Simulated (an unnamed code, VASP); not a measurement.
# NH4F: results and run times by method

The system is a crystal of composition NH4F. A run at the HSE06 level (12 atoms, 6×6×2 k mesh) finished in 28 s in the unnamed code, on one NVIDIA H100 GPU and 2 threads of an AMD EPYC 7R13 (Zen 3).

Cell: 12 atoms, space group P6_3mc, edges of 4.413, 4.413 and 7.135 Å, angles of 90°, 90° and 120°, 10.03 Å³ per atom. Single points with forces, stress and bands on a path, computed with the unnamed code. Settings: no spin polarisation. Hardware for each run: one NVIDIA H100 GPU and 2 threads of an AMD EPYC 7R13 (Zen 3).

| Method | Basis | k mesh | Gap (eV) | Pressure (GPa) | Largest force (eV/Å) | Wall time | Notes |
| --- | --- | --- | --- | --- | --- | --- | --- |
| PBE | PAW, 420 eV | 6×6×4 | 6.03 | 2.2 | 0.334 | 5.4 s |  |
| r²SCAN | PAW, 500 eV | 6×6×4 | 6.59 | 0.3 | 0.028 | 10 s | also fields on a grid |
| HSE06 | PAW, 420 eV | 6×6×2 | 7.85 | 0.2 | 0.046 | 28 s |  |
| PBE0 | PAW, 420 eV | 6×6×2 | 8.62 | 0.2 | 0.048 | 36 s |  |

No ratio to PBE is drawn for r²SCAN, HSE06 or PBE0, since the runs differ in settings.

Starting cell: 12 atoms, space group P6_3mc, edges of 4.432, 4.432 and 7.177 Å, angles of 90°, 90° and 120°, 10.17 Å³ per atom. Relaxations of cell and atoms, run with VASP 6.6.1. Settings: a 6×6×4 k mesh; no spin polarisation.

| Method | Basis | Relaxed volume (Å³/atom) | Gap (eV) |
| --- | --- | --- | --- |
| PBEsol | PAW (F, H, N), 600 eV | 9.89 | 6.21 |
| r²SCAN | PAW (F, H, N), 660 eV | 10.03 | 6.60 |

Each step of the r²SCAN (VASP) run was launched with `mpirun -np 1 vasp_std > vasp.out`.

Each time is the wall time of a single run on a shared host, where other jobs can slow it. Other jobs may have used the GPU too. The unnamed code was a development build of December 2026, and later builds may differ in speed. Gaps are read on the k mesh, which can miss the band edges. The results hold for the settings shown, and need not be converged.
